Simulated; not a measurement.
# C3H4O3S2: results and run times by method

C3H4O3S2 (SMILES O=C1OC(S)C(S)O1) has 12 atoms, and is taken here as neutral and with spin multiplicity 1. A run at the CCSD(T)/def2-SVP level (140 basis functions) finished in 71 s, on 2 threads of an Arm Neoverse V1. Every run below took under five minutes.

Neighbour distances include: C–S 1.83 Å, C–O 1.19 to 1.42 Å, C–C 1.55 Å, S–H 1.36 Å. Single points, run with an electronic-structure code. Each one ran with 2 threads of an Arm Neoverse V1.
- MP2 (def2-TZVPP, 326 functions; 16 frozen orbitals): 21 s; energy −1137.26463 hartree, correlation energy −1.52005 hartree
- CCSD(T) (def2-SVP, 140 functions; 16 frozen orbitals): 71 s; energy −1136.35008 hartree, correlation energy −1.28973 hartree

No cost ratio is given, since the runs differ in settings.

Another geometry was used too. Neighbour distances include: C–S 1.82 to 1.84 Å, C–O 1.18 to 1.40 Å, C–C 1.55 Å, S–H 1.33 Å. Single point, computed with an electronic-structure code. Settings: def2-SVP (140 functions); no search from other starts. r²SCAN-D4 took 4.8 s on 2 threads of an Arm Neoverse V1. Result: energy −1138.04890 hartree, HOMO–LUMO gap 5.37 eV.

The CCSD(T)/def2-SVP run was launched with `dft run input.yaml --threads 2 --pin off --max-ram 5220MiB --events-out events.jsonl --progress --plain --runs-dir runs`.

Each time is the wall time of a single run on a shared host, where other jobs can slow it. The program was a development build of December 2026, and later builds may differ in speed. Unless noted, its times include a search for a lower state from other starts. The results hold for the settings shown, and need not be converged.
